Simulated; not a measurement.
# Timings for Si11AsH22: PBE, HSE06 and more

Si11AsH22 has 34 atoms, and is taken here with a charge of −1 and with spin multiplicity 1. A run at the HSE06-D4/def2-TZVP level (587 basis functions) took 6.0 s, on one NVIDIA H100 GPU and 2 threads of an AMD EPYC 7R13 (Zen 3), building on an earlier run. Every run below took under ten seconds.

Neighbour distances: Si–As 2.38 Å, Si–Si 2.34 to 2.35 Å, As–H 1.56 Å, Si–H 1.50 Å. Single points, computed with an electronic-structure code. Settings: def2-TZVP (587 functions); no search from other starts; density fitting. Hardware for each run: one NVIDIA H100 GPU and 2 threads of an AMD EPYC 7R13 (Zen 3).
- PBE-D4 (started from an earlier run): 4.1 s; energy −5431.74177 hartree, HOMO–LUMO gap 1.04 eV
- HSE06-D4 (started from an earlier run): 6.0 s; energy −5432.05385 hartree, HOMO–LUMO gap 1.59 eV
- PBE0-D4: 4.7 s; energy −5432.12827 hartree, HOMO–LUMO gap 2.28 eV

No ratio to PBE-D4 is drawn for HSE06-D4 or PBE0-D4, because of different settings or a start from an earlier run. The highest filled level lies above zero in at least one run, where the extra charge is then held only by the finite basis.

The HSE06-D4 run was launched with `dft run in.yaml --threads 2 --pin off --events-out ev --progress --plain --max-ram 22528MiB --backend cuda --devices 0, --max-vram 18GiB`.

Times are wall-clock times, each measured once on a host shared with other jobs, which makes it rough. Other jobs may have used the GPU too. The program was a development build of December 2026, and later builds may differ in speed. The results hold for the settings shown, and need not be converged.
